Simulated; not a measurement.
# AlSiH3Cl2 at 12 levels of theory: results, times and hardware

AlSiH3Cl2 has 7 atoms, and is taken here as neutral and with spin multiplicity 1. A run at the CCSD(T)/def2-TZVPP level (210 basis functions) finished in 34 s, on 4 threads of an Arm Neoverse V2, building on an earlier run.

Neighbour distances: Al–Cl 2.10 Å, Al–Si 2.43 Å, Si–H 1.49 to 1.50 Å. Single points, run with an electronic-structure code. Settings: no search from other starts. Each run used 4 threads of an Arm Neoverse V2.

| Method | Basis | Energy (hartree) | Correlation energy (hartree) | HOMO–LUMO gap (eV) | Wall time | Notes |
| --- | --- | --- | --- | --- | --- | --- |
| PBE-D4 | def2-TZVP (166 functions) | −1453.64533 | – | 4.59 | 1.2 s | started from an earlier run |
| revPBE-D4 | def2-TZVP (166 functions) | −1454.03925 | – | 4.63 | 1.3 s | started from an earlier run |
| B97M-V | def2-TZVP (166 functions) | −1453.93932 | – | 4.99 | 4.8 s | started from an earlier run |
| r²SCAN-D4 | def2-TZVP (166 functions) | −1454.19665 | – | 5.05 | 2.8 s | started from an earlier run |
| HF | STO-3G (39 functions) | −1435.71800 | – | 15.37 | 0.10 s |  |
| B3LYP-D4 | def2-TZVP (166 functions) | −1454.39524 | – | 6.09 | 1.6 s | started from an earlier run |
| HSE06-D4 | def2-TZVP (166 functions) | −1453.74577 | – | 5.69 | 1.8 s | started from an earlier run |
| ωB97M-V | def2-TZVP (166 functions) | −1454.21898 | – | 10.16 | 5.5 s | started from an earlier run |
| PBE-QIDH | def2-TZVP (166 functions) | −1453.42341 | – | – | 6.5 s | 20 frozen orbitals; started from an earlier run; also forces |
| MP2 | def2-TZVP (166 functions) | −1452.34348 | −0.55335 | – | 1.3 s | 20 frozen orbitals; started from an earlier run |
| RPA@PBE | def2-TZVP (166 functions) | −1452.71397 | −0.97717 | – | 2.3 s | 20 frozen orbitals; started from an earlier run |
| CCSD(T) | def2-TZVPP (210 functions) | −1452.44797 | −0.65711 | – | 34 s | 20 frozen orbitals; started from an earlier run |

No ratio to PBE-D4/def2-TZVP is drawn for the higher levels, because of different settings or a start from an earlier run.

The CCSD(T)/def2-TZVPP run was launched with `dft run in.yaml --threads 4 --pin off --events-out ev --progress --plain --max-ram 3916MiB`.

Times are wall-clock times, each measured once on a shared host, where other jobs can slow it. The program was a development build of December 2026, and later builds may differ in speed. Results belong to these settings; their convergence is not shown here.
